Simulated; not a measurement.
# The cost of calculations on GaSb2

GaSb2 has 3 atoms, and is taken here as neutral and with spin multiplicity 2. A run at the CCSD(T)/def2-SVP level (84 basis functions) took 30 s, on 4 threads of an Arm Neoverse V2, building on an earlier run.

Neighbour distances: Ga–Sb 2.45 to 2.50 Å. Single points, run with an electronic-structure code. Settings: unrestricted; no search from other starts; core potential; started from an earlier run. Hardware for each run: 4 threads of an Arm Neoverse V2.
- PBE-D4 (def2-TZVP, 148 functions; also forces): 62 s; energy −2405.07713 hartree, dipole 0.51 D
- revPBE-D4 (def2-TZVP, 148 functions): 9.5 s; energy −2405.33169 hartree
- r²SCAN-D4 (def2-TZVP, 148 functions): 15 s; energy −2405.54656 hartree
- PBE0-D4 (def2-TZVP, 148 functions): 17 s; energy −2405.12870 hartree
- r²SCANh-D4 (def2-TZVP, 148 functions): 17 s; energy −2405.51029 hartree
- CCSD(T) (def2-SVP, 84 functions; 17 frozen orbitals): 30 s; energy −2401.94883 hartree, correlation energy −0.40431 hartree

No ratio to PBE-D4/def2-TZVP is drawn for the higher levels, since the runs differ in settings. ⟨S²⟩ of the unrestricted determinant reaches 1.95, against 0.75 for a pure spin state.

The CCSD(T)/def2-SVP run was launched with `dft run in.yaml --threads 4 --pin off --events-out ev --progress --plain --max-ram 3916MiB`.

Times are wall-clock times, each measured once on a host shared with other jobs, which makes it rough. The program was a development build of December 2026, and later builds may differ in speed. Results belong to these settings; their convergence is not shown here.
